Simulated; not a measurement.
# Ta7: results and run times by method

Ta7 has 7 atoms, and is taken here as neutral and with spin multiplicity 2. A run at the PBE0-D4/def2-TZVP level (280 basis functions) finished in 28 s, on 4 threads of an AMD EPYC 9R45 (Zen 5). Every run below took under a minute.

Neighbour distances: Ta–Ta 2.52 to 4.21 Å. Single points, computed with an electronic-structure code. Settings: def2-TZVP (280 functions); unrestricted; no search from other starts; core potential. Hardware for each run: 4 threads of an AMD EPYC 9R45 (Zen 5).

| Method | Energy (hartree) | Wall time | Notes |
| --- | --- | --- | --- |
| PBE-D4 | −399.31971 | 9.5 s | started from an earlier run |
| r²SCAN-D4 | −399.19692 | 50 s | started from an earlier run |
| PBE0-D4 | −398.89623 | 28 s |  |

No ratio to PBE-D4 is drawn for r²SCAN-D4 or PBE0-D4, because of different settings or a start from an earlier run. ⟨S²⟩ of the unrestricted determinant reaches 1.23, against 0.75 for a pure spin state.

The PBE0-D4 run was launched with `dft run in.yaml --threads 4 --pin off --events-out ev --progress --plain --max-ram 4787MiB`.

Times are wall-clock times, each measured once on a host shared with other jobs, which makes it rough. The program was a development build of December 2026, and later builds may differ in speed. Results belong to these settings; their convergence is not shown here.
